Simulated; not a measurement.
How long does CCSD(T) take for C3H7BO2?

C3H7BO2 (SMILES C[O+]1[BH2-]C12CO2) has 13 atoms, and is taken here as neutral and with spin multiplicity 1. A run at the CCSD(T)/def2-SVP level (119 basis functions) needed 42 s, on 2 threads of an Intel Xeon at 2.5 GHz (Skylake/Cascade Lake).

Neighbour distances include: C–O 1.37 to 1.49 Å, B–O 1.75 Å, C–C 1.45 Å, B–C 1.55 Å. Single points, run with an electronic-structure code. Hardware for each run: 2 threads of an Intel Xeon at 2.5 GHz (Skylake/Cascade Lake).

Method   Basis                       Energy (hartree)  Correlation energy (hartree)  Wall time  Notes
MP2      def2-TZVPP (284 functions)  −293.18491        −1.08417                      26 s       6 frozen orbitals
CCSD(T)  def2-SVP (119 functions)    −292.71223        −0.95225                      42 s       6 frozen orbitals

No cost ratio is given, since the runs differ in settings.

Another geometry was used too. Neighbour distances include: C–O 1.37 to 1.46 Å, B–O 1.62 Å, C–C 1.46 Å, B–C 1.53 Å. Single point, computed with an electronic-structure code. Settings: def2-SVP (119 functions); no search from other starts. r²SCAN-D4 took 5.4 s on 2 threads of an Intel Xeon at 2.5 GHz (Skylake/Cascade Lake). Result: energy −293.34413 hartree, HOMO–LUMO gap 7.37 eV.

The CCSD(T)/def2-SVP run was launched with:
    dft run input.yaml --threads 2 --pin off --max-ram 5220MiB --events-out events.jsonl --progress --plain --runs-dir runs

Times are wall-clock times, each measured once on a shared host, where other jobs can slow it. The program was a development build of December 2026, and later builds may differ in speed. Unless noted, its times include a search for a lower state from other starts. Results belong to these settings; their convergence is not shown here.
